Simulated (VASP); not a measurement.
# The cost of calculations on Ba3Ti4AlO12

The system is a supercell of composition Ba3Ti4AlO12 with a charge of +1 per cell. A run at the r²SCAN level (20 atoms, 3×3×3 k mesh) took 9.9 min in VASP, with 1 MPI rank on an Intel Xeon Platinum 8488C (Sapphire Rapids).

Cell: 20 atoms, edges of 6.939 Å, angles of 109.5°, 12.86 Å³ per atom. Single points with forces and stress, run with VASP 6.6.1. Settings: plane waves to 520 eV with PAW (Al, Ba_sv, O, Ti_sv); a 3×3×3 k mesh; no spin polarisation.
- PBE (also fields on a grid): 5.0 min with 1 MPI rank on an AMD EPYC 7R43 (Zen 3); largest force 0.038 eV/Å
- r²SCAN (also field gradients): 9.9 min with 1 MPI rank on an Intel Xeon Platinum 8488C (Sapphire Rapids); largest force 0.091 eV/Å

No ratio is drawn from the two times, since the runs differ in hardware and settings. The time of r²SCAN includes a first step with PBE, which took 2.9 min.

Each step of the r²SCAN run was launched with `mpirun -np 1 vasp_std > vasp.out`.

Each time is the wall time of a single run on a shared host, where other jobs can slow it. The results hold for the settings shown, and need not be converged.
